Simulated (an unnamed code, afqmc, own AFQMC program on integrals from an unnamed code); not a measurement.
# What PBE and CCSDT(Q) cost for Al2H

Al2H has 3 atoms, and is taken here as neutral and with spin multiplicity 2. A run at the CCSDT(Q)/cc-pVTZ level (82 basis functions) needed 2.7 min in the unnamed code, on 1 thread of an AMD EPYC. Every run below took under five minutes.

Neighbour distances: Al–Al 2.68 Å, Al–H 1.62 Å. The geometry need not be a minimum. Single points, run with the unnamed code.

| Method | Basis | Energy (hartree) | Correlation energy (hartree) | Wall time | Hardware | Notes |
| --- | --- | --- | --- | --- | --- | --- |
| BLYP | def2-QZVPP (170 functions) | −485.41283 | – | 5.5 s | 1 × NVIDIA H100 + 2 threads, AMD EPYC 7R13 (Zen 3) | unrestricted |
| PBE | def2-QZVPP (170 functions) | −485.12675 | – | 5.5 s | 1 × NVIDIA H100 + 2 threads, AMD EPYC 7R13 (Zen 3) | unrestricted |
| B97M-V | def2-QZVPP (170 functions) | −485.28023 | – | 12 s | 1 × NVIDIA H100 + 2 threads, AMD EPYC 7R13 (Zen 3) | unrestricted |
| r²SCAN | def2-QZVPP (170 functions) | −485.33501 | – | 9.5 s | 1 × NVIDIA H100 + 2 threads, AMD EPYC 7R13 (Zen 3) | unrestricted |
| HF | def2-QZVPP (170 functions) | −484.36649 | – | 18 s | 1 thread, AMD EPYC 7R13 (Zen 3) | unrestricted |
| B3LYP | def2-QZVPP (170 functions) | −485.44302 | – | 9.0 s | 1 × NVIDIA H100 + 2 threads, AMD EPYC 7R13 (Zen 3) | unrestricted |
| PBE0 | def2-QZVPP (170 functions) | −485.16663 | – | 3.5 s | 1 × NVIDIA H100 + 2 threads, AMD EPYC 7R13 (Zen 3) | unrestricted |
| ωB97M-V | def2-QZVPP (170 functions) | −485.35748 | – | 12 s | 1 × NVIDIA H100 + 2 threads, AMD EPYC 7R13 (Zen 3) | unrestricted |
| B2PLYP | def2-QZVPP (170 functions) | −485.15994 | – | 9.0 s | 1 × NVIDIA H100 + 2 threads, AMD EPYC 7R13 (Zen 3) | 10 frozen orbitals; unrestricted |
| MP2 | cc-pVDZ (41 functions) | −484.44007 | −0.09724 | 2.1 s | 1 thread, Intel Xeon Platinum 8259CL (Cascade Lake) | 10 frozen orbitals; restricted open-shell |
| RPA@PBE | cc-pVTZ (82 functions) | −484.61192 | −0.27057 | 17 s | 1 thread, AMD EPYC | 10 frozen orbitals; unrestricted |
| SC-NEVPT2(3,3) | cc-pVTZ (82 functions) | −484.47335 | – | 4.4 s | 4 threads, Intel Xeon Platinum 8259CL (Cascade Lake) | frozen core; restricted open-shell |
| CCSD(T) | def2-QZVPP (170 functions) | −484.52081 | −0.15431 | 21 s | 1 × NVIDIA H100 + 2 threads, AMD EPYC 7R13 (Zen 3) | 10 frozen orbitals; unrestricted |
| CCSDT | 6-31G (28 functions) | −484.37817 | −0.08300 | 22 s | 1 thread, Intel Xeon at 2.5 GHz | 10 frozen orbitals; unrestricted; no search from other starts; also forces |
| CCSDT(Q) | cc-pVTZ (82 functions) | −484.51313 | −0.15616 | 2.7 min | 1 thread, AMD EPYC | 10 frozen orbitals; restricted open-shell |
| CCSDTQ | cc-pVDZ (41 functions) | −484.47978 | −0.13694 | 11 s | 1 × NVIDIA H100 + 2 threads, AMD EPYC 7R13 (Zen 3) | 10 frozen orbitals; restricted open-shell |
| full CI | cc-pVDZ (41 functions) | −484.47980 | – | 15 s | 1 × NVIDIA H100 + 2 threads, AMD EPYC 7R13 (Zen 3) | 10 frozen orbitals; restricted open-shell |

No ratio to PBE/def2-QZVPP is drawn for the higher levels, because of different hardware or settings or searches for a lower state. ⟨S²⟩ of the unrestricted determinant reaches 1.14, against 0.75 for a pure spin state. The T1 diagnostic reaches 0.099, so coupled cluster is less dependable here than usual. A busy host probably lengthened the run of CCSDT/6-31G.

The geometry is the same as above. Single points, computed with afqmc (an in-house AFQMC program). Settings: unrestricted; 7 correlated electrons; integrals made beforehand.

| Method | Basis | Energy (hartree) | Hardware | Notes |
| --- | --- | --- | --- | --- |
| AFQMC/HF | 6-31G (28 functions) | −484.37502 | 1 thread, Arm Neoverse V1 | phaseless, with the HF trial state; statistical error 0.58 millihartree |
| AFQMC/HF | aug-cc-pVDZ (63 functions) | −484.48354 | 1 × NVIDIA H100 + 2 threads, AMD EPYC 7R13 (Zen 3) | phaseless, with the HF trial state; statistical error 0.71 millihartree |

The CCSDT(Q)/cc-pVTZ run was launched with `dft run in.yaml --threads 1 --pin off --events-out ev --progress --plain --max-ram 2393MiB`.

Each time is the wall time of a single run on a shared host, where other jobs can slow it. Other jobs may have used the GPU too. The unnamed code was a development build of December 2026, and later builds may differ in speed. Unless noted, its times include a search for a lower state from other starts. The results hold for the settings shown, and need not be converged.
